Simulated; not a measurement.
# What BLYP and B3LYP cost for BPH5O2F

BPH5O2F has 10 atoms, and is taken here as neutral and with spin multiplicity 1. A geometry optimisation at the B3LYP-D4/cc-pVDZ level (99 basis functions) took 64 s, on 2 threads of an Intel Xeon 6975P-C (Granite Rapids). Every run below took under five minutes.

Neighbour distances at the start: B–F 1.34 Å, B–O 1.36 Å, P–H 1.43 to 1.44 Å, O–H 0.97 Å. No bond of normal length joins BH2O2F and PH3, which come within 2.13 Å. Geometry optimisation, computed with an electronic-structure code. Settings: cc-pVDZ (99 functions). B3LYP-D4 took 64 s on 2 threads of an Intel Xeon 6975P-C (Granite Rapids). Result: energy −619.70315 hartree, dipole 2.51 D.

Neighbour distances at the start: B–F 1.34 Å, B–O 1.36 to 1.37 Å, P–H 1.43 to 1.44 Å, O–H 0.97 Å. No bond of normal length joins BH2O2F and PH3, which come within 2.13 Å. Geometry optimisation, computed with an electronic-structure code. Settings: def2-SVP (99 functions). BLYP-D4 took 45 s on 2 threads of an Intel Xeon 6975P-C (Granite Rapids). Result: energy −619.29401 hartree, dipole 2.65 D.

The B3LYP-D4/cc-pVDZ run was launched with `dft run input.yaml --threads 2 --pin off --max-ram 3072MiB --backend cpu --events-out ev --progress --plain --runs-dir out`.

Times are wall-clock times, each measured once on a shared host, where other jobs can slow it. The program was a development build of December 2026, and later builds may differ in speed. Unless noted, its times include a search for a lower state from other starts. Results belong to these settings; their convergence is not shown here.
